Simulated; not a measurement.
# Timings for C5H4FN: HF and r²SCAN

C5H4FN (SMILES CC(F)C#CC#N) has 11 atoms, and is taken here as neutral and with spin multiplicity 1. A run at the r²SCAN-D4/def2-SVP level (118 basis functions) took 2.3 s, on 2 threads of an Arm Neoverse V1. Every run below took under ten seconds.

Neighbour distances: C–F 1.38 Å, C–N 1.15 Å, C–C 1.21 to 1.53 Å, C–H 1.09 to 1.10 Å. Single points, computed with an electronic-structure code. Each one ran with 2 threads of an Arm Neoverse V1.

| Method | Basis | Energy (hartree) | Wall time | Notes |
| --- | --- | --- | --- | --- |
| r²SCAN-D4 | def2-SVP (118 functions) | −346.98809 | 2.3 s | no search from other starts |
| HF | STO-3G (39 functions) | −341.02401 | 0.22 s |  |

No cost ratio is given, since the runs differ in settings.

The r²SCAN-D4/def2-SVP run was launched with `dft run input.yaml --threads 2 --pin off --max-ram 4350MiB --events-out events.jsonl --progress --plain --runs-dir runs`.

Times are wall-clock times, each measured once on a host shared with other jobs, which makes it rough. The program was a development build of December 2026, and later builds may differ in speed. Unless noted, its times include a search for a lower state from other starts. Results belong to these settings; their convergence is not shown here.
